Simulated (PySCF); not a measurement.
# What BP86 and TPSSh cost for CLaO3

CLaO3 has 5 atoms, and is taken here with a charge of +1 and with spin multiplicity 1. A run at the TPSSh level (89 basis functions) needed 4.6 s in PySCF, on 2 threads of an Arm Neoverse V2, building on an earlier run. Every run below took under ten seconds.

Neighbour distances: La–O 2.13 Å, La–C 2.65 Å, C–O 1.17 to 1.38 Å. Single points with forces, computed with PySCF 2.14.0. Settings: La lcecp-1-SVP with ECP46, O def2-SVP, C def2-SVP (89 functions); density fitting; started from an earlier run. Each run used 2 threads of an Arm Neoverse V2.
- BP86: 3.7 s; energy −295.08718 hartree, HOMO–LUMO gap 2.57 eV
- TPSSh: 4.6 s; energy −295.01767 hartree, HOMO–LUMO gap 3.50 eV

No ratio is drawn from the two times, because of a start from an earlier run.

The TPSSh run was launched with `OMP_NUM_THREADS=2 python run.py`.

Each time is the wall time of a single run on a shared host, where other jobs can slow it. Results belong to these settings; their convergence is not shown here.
